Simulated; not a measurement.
# LiBSi2H3Br at 3 levels of theory: results, times and hardware

LiBSi2H3Br has 8 atoms, and is taken here as neutral and with spin multiplicity 1. A run at the CCSD(T)/def2-SVP level (106 basis functions) took 8.1 s, on 2 threads of an Arm Neoverse V2. Every run below took under a minute.

Neighbour distances include: Si–Br 2.43 Å, Li–Br 2.44 Å, Si–Si 2.39 Å, B–Si 1.83 to 2.21 Å. Single points, computed with an electronic-structure code. Hardware for each run: 2 threads of an Arm Neoverse V2.
- PBE0 (def2-TZVPD, 224 functions; also forces): 11 s; energy −3186.76584 hartree, HOMO–LUMO gap 4.63 eV, dipole 3.39 D
- MP2 (def2-TZVPP, 224 functions; 20 frozen orbitals): 6.0 s; energy −3184.85638 hartree, correlation energy −0.67264 hartree
- CCSD(T) (def2-SVP, 106 functions; 20 frozen orbitals): 8.1 s; energy −3184.21902 hartree, correlation energy −0.58842 hartree

No ratio to PBE0/def2-TZVPD is drawn for MP2/def2-TZVPP or CCSD(T)/def2-SVP, since the runs differ in settings.

The CCSD(T)/def2-SVP run was launched with `dft run input.yaml --threads 2 --pin off --max-ram 4350MiB --events-out events.jsonl --progress --plain --runs-dir runs`.

Times are wall-clock times, each measured once on a shared host, where other jobs can slow it. The program was a development build of December 2026, and later builds may differ in speed. Unless noted, its times include a search for a lower state from other starts. Results belong to these settings; their convergence is not shown here.
